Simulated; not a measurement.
What LDA and CCSD(T) cost for NaSb2

NaSb2 has 3 atoms, and is taken here as neutral and with spin multiplicity 2. A run at the CCSD(T)/def2-TZVPP level (132 basis functions) took 39 s, on 4 threads of an Arm Neoverse V1, building on an earlier run. Every run below took under a minute.

Neighbour distances: Sb–Sb 2.59 Å, Na–Sb 3.02 Å. Single points, computed with an electronic-structure code. Settings: unrestricted; no search from other starts. Each run used 4 threads of an Arm Neoverse V1.

Method     Basis                       Energy (hartree)  Correlation energy (hartree)  Wall time  Notes
LDA        def2-TZVP (132 functions)   −641.28878        –                             1.0 s      core potential; started from an earlier run
BLYP-D4    def2-TZVP (132 functions)   −642.76939        –                             2.7 s      core potential; started from an earlier run
r²SCAN-D4  def2-TZVP (132 functions)   −643.01438        –                             11 s       core potential; started from an earlier run
HF         STO-3G (63 functions)       −12662.62913      –                             1.1 s
HSE06-D4   def2-TZVP (132 functions)   −642.76156        –                             6.5 s      core potential; started from an earlier run
LC-ωPBE    def2-TZVP (132 functions)   −642.82362        –                             7.0 s      core potential; started from an earlier run
PBE0-D4    def2-TZVP (132 functions)   −642.76920        –                             6.5 s      core potential; started from an earlier run
MP2        def2-TZVP (132 functions)   −641.25769        −0.81592                      2.9 s      9 frozen orbitals; core potential; started from an earlier run
RPA@PBE    def2-TZVP (132 functions)   −641.55021        −1.15355                      4.3 s      9 frozen orbitals; core potential; started from an earlier run
CCSD(T)    def2-TZVPP (132 functions)  −641.28220        −0.84042                      39 s       9 frozen orbitals; core potential; started from an earlier run

No ratio to LDA/def2-TZVP is drawn for the higher levels, because of different settings or a start from an earlier run. ⟨S²⟩ of the unrestricted determinant reaches 1.47, against 0.75 for a pure spin state.

The CCSD(T)/def2-TZVPP run was launched with:
    dft run in.yaml --threads 4 --pin off --events-out ev --progress --plain --max-ram 3916MiB

Times are wall-clock times, each measured once on a host shared with other jobs, which makes it rough. The times of the program are those of a development build of December 2026. The results hold for the settings shown, and need not be converged.
